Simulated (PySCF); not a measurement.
# What B3LYP and PBE0 cost for C7H5F3

C7H5F3 (SMILES FC(F)=C(F)C1=CC=CC1) has 15 atoms, and is taken here as neutral and with spin multiplicity 1. An NMR calculation at the PBE0/pcSseg-1 level (195 basis functions) finished in 36 s in PySCF, on 1 thread of an Intel Xeon Platinum 8488C (Sapphire Rapids). Every run below took under a minute.

Neighbour distances: C–F 1.33 to 1.35 Å, C–C 1.34 to 1.50 Å, C–H 1.07 to 1.09 Å. NMR calculations, computed with PySCF 2.14.0 (with in-house routines). Settings: density fitting.
- B3LYP (pcSseg-0, 100 functions; continuum solvent, cyclohexane): 9.1 s on 1 thread of an AMD EPYC 7B13 (Zen 3); mean C shielding 52.9 ppm, mean H shielding 27.86 ppm, HOMO–LUMO gap 4.39 eV
- PBE0 (pcSseg-1, 195 functions): 36 s on 1 thread of an Intel Xeon Platinum 8488C (Sapphire Rapids); mean C shielding 56.3 ppm, mean H shielding 26.24 ppm, HOMO–LUMO gap 4.71 eV

No ratio is drawn from the two times, since the runs differ in hardware and settings.

Each time is the wall time of a single run on a host shared with other jobs, which makes it rough. The results hold for the settings shown, and need not be converged.
